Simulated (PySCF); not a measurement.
# C7H12NP: results and run times by method

C7H12NP (SMILES Cc1cc(C)p(N)c1C) has 21 atoms, and is taken here as neutral and with spin multiplicity 1. An NMR calculation at the PBE0/pcSseg-1 level (220 basis functions) took 21 s in PySCF, on 1 thread of an AMD EPYC 9R45 (Zen 5). Every run below took under a minute.

Neighbour distances include: P–N 1.70 Å, C–P 1.82 Å, C–C 1.35 to 1.50 Å, N–H 1.01 to 1.02 Å. NMR calculations, run with PySCF 2.14.0 (with in-house routines). Settings: pcSseg-1 (220 functions); density fitting. Each run used 1 thread of an AMD EPYC 9R45 (Zen 5).
- CAM-B3LYP: 28 s; mean C shielding 90.0 ppm, mean H shielding 29.16 ppm, HOMO–LUMO gap 7.28 eV
- PBE0 (continuum solvent, dimethylsulfoxide): 21 s; mean C shielding 93.4 ppm, mean H shielding 28.88 ppm, HOMO–LUMO gap 4.96 eV

No ratio is drawn from the two times, since the runs differ in settings.

Times are wall-clock times, each measured once on a host shared with other jobs, which makes it rough. Results belong to these settings; their convergence is not shown here.
